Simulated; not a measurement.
# The cost of calculations on C4H5ClOSi

C4H5ClOSi (SMILES [SiH3]c1cc(Cl)co1) has 12 atoms, and is taken here as neutral and with spin multiplicity 1. A run at the CCSD(T)/def2-SVP level (131 basis functions) needed 43 s, on 2 threads of an Intel Xeon at 2.5 GHz (Skylake/Cascade Lake).

Neighbour distances include: C–Cl 1.73 Å, Si–C 1.87 Å, C–O 1.35 to 1.37 Å, C–C 1.37 to 1.43 Å. Single points, computed with an electronic-structure code. Hardware for each run: 2 threads of an Intel Xeon at 2.5 GHz (Skylake/Cascade Lake).

| Method | Basis | Energy (hartree) | Correlation energy (hartree) | Wall time | Notes |
| --- | --- | --- | --- | --- | --- |
| MP2 | def2-TZVPP (309 functions) | −978.92041 | −1.17305 | 29 s | 15 frozen orbitals |
| CCSD(T) | def2-SVP (131 functions) | −978.24702 | −1.02245 | 43 s | 15 frozen orbitals |

No cost ratio is given, since the runs differ in settings.

Another geometry was used too. Neighbour distances include: C–Cl 1.71 Å, Si–C 1.88 Å, C–O 1.34 to 1.35 Å, C–C 1.37 to 1.41 Å. Single point, computed with an electronic-structure code. Settings: def2-SVP (131 functions); no search from other starts. r²SCAN-D4 took 6.0 s on 2 threads of an Intel Xeon at 2.5 GHz (Skylake/Cascade Lake). Result: energy −979.72654 hartree, HOMO–LUMO gap 4.76 eV.

The CCSD(T)/def2-SVP run was launched with `dft run input.yaml --threads 2 --pin off --max-ram 5220MiB --events-out events.jsonl --progress --plain --runs-dir runs`.

Times are wall-clock times, each measured once on a shared host, where other jobs can slow it. The times of the program are those of a development build of December 2026. Unless noted, its times include a search for a lower state from other starts. The results hold for the settings shown, and need not be converged.
